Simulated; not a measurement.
# How long does CCSD(T) take for GeSiH2ICl?

GeSiH2ICl (SMILES Cl[SiH2][Ge][I]) has 6 atoms, and is taken here as neutral and with spin multiplicity 1. A run at the CCSD(T)/def2-SVP level (104 basis functions) took 11 s, on 2 threads of an Arm Neoverse V2.

Neighbour distances: Ge–I 2.63 Å, Ge–Si 2.48 Å, Si–Cl 2.18 Å, Si–H 1.50 Å. Single points, run with an electronic-structure code. Settings: core potential. Hardware for each run: 2 threads of an Arm Neoverse V2.

| Method | Basis | Energy (hartree) | Correlation energy (hartree) | HOMO–LUMO gap (eV) | Dipole (D) | Wall time | Notes |
| --- | --- | --- | --- | --- | --- | --- | --- |
| PBE0 | def2-TZVPD (220 functions) | −3125.18204 | – | 3.76 | 2.29 | 11 s | also forces |
| MP2 | def2-TZVPP (210 functions) | −3122.75020 | −1.03260 | – | – | 7.8 s | 23 frozen orbitals |
| CCSD(T) | def2-SVP (104 functions) | −3121.78916 | −0.60724 | – | – | 11 s | 23 frozen orbitals |

No ratio to PBE0/def2-TZVPD is drawn for MP2/def2-TZVPP or CCSD(T)/def2-SVP, since the runs differ in settings.

Another geometry was used too. Neighbour distances: Ge–I 2.56 Å, Ge–Si 2.45 Å, Si–Cl 2.07 Å, Si–H 1.47 Å. Single point, run with an electronic-structure code. Settings: def2-SVP (104 functions); no search from other starts; core potential. r²SCAN-D4 took 2.1 s on 2 threads of an Arm Neoverse V2. Result: energy −3125.22429 hartree.

The CCSD(T)/def2-SVP run was launched with `dft run input.yaml --threads 2 --pin off --max-ram 4350MiB --events-out events.jsonl --progress --plain --runs-dir runs`.

Each time is the wall time of a single run on a shared host, where other jobs can slow it. The times of the program are those of a development build of December 2026. Unless noted, its times include a search for a lower state from other starts. The results hold for the settings shown, and need not be converged.
